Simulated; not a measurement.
# Timings for W2FeB2: PBE, r²SCAN and more

The system is a crystal of composition W2FeB2. A run at the r²SCAN level (5 atoms, 14×14×14 k mesh) took 4.0 min, on 1 thread of an AMD EPYC 9R45 (Zen 5). Every run below took under five minutes.

Cell: 5 atoms, space group Immm, edges of 4.528 Å, angles of 139.1°, 119.2° and 75.9°, 10.36 Å³ per atom. Single points with forces, stress, bands on a path, DOS, Bader charges and populations, run with an electronic-structure code. Settings: a 14×14×14 k mesh. Hardware for each run: 1 thread of an AMD EPYC 9R45 (Zen 5).
- LDA (plane waves to 420 eV with PAW; no spin polarisation): 75 s; no gap, pressure −14.9 GPa, largest force 0.045 eV/Å
- PBE (plane waves to 420 eV with PAW; no spin polarisation): 76 s; no gap, pressure 0.0 GPa, largest force 0.003 eV/Å
- r²SCAN (plane waves to 500 eV with PAW; spin-polarised): 4.0 min; no gap, pressure −1.2 GPa, largest force 0.540 eV/Å, net moment 1.58 μB

No ratio to PBE is drawn for r²SCAN, since the runs differ in settings.

The r²SCAN run was launched with `dft run input.yaml --threads 1 --pin off --max-ram 2560MiB --backend cpu --events-out ev --progress --plain --runs-dir out`.

Times are wall-clock times, each measured once on a host shared with other jobs, which makes it rough. The program was a development build of December 2026, and later builds may differ in speed. With spin, its times can include a search for a lower state. Some runs may not have reached the lowest state. Results belong to these settings; their convergence is not shown here.
